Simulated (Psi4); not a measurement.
The cost of calculations on AlHOF2

AlHOF2 (SMILES [OH][Al]([F])[F]) has 5 atoms, and is taken here as neutral and with spin multiplicity 3, which need not be its ground state. A run at the B3LYP/6-311+G** level (102 basis functions) took 24 s in Psi4, on 1 thread of an AMD EPYC 9R45 (Zen 5).

Neighbour distances: Al–F 1.63 to 1.64 Å, Al–O 1.67 Å, O–H 0.96 Å. Single points with forces, computed with Psi4 1.11. Settings: 6-311+G** (102 functions); unrestricted. Each run used 1 thread of an AMD EPYC 9R45 (Zen 5).

Method  Energy (hartree)  Dipole (D)  Wall time
M06-L   −517.92861        3.41        2.2 min
B3LYP   −518.00784        3.81        24 s
PBE0    −517.59518        4.14        20 s

At the same numerical settings on the same kind of machine, B3LYP took about 0.18 times as long as M06-L. A ratio under one can come from fewer iterations or a quieter host. No ratio to M06-L is drawn for PBE0, since the runs differ in settings.

The B3LYP run was launched with:
    python calc.py

Times are wall-clock times, each measured once on a shared host, where other jobs can slow it. The results hold for the settings shown, and need not be converged.
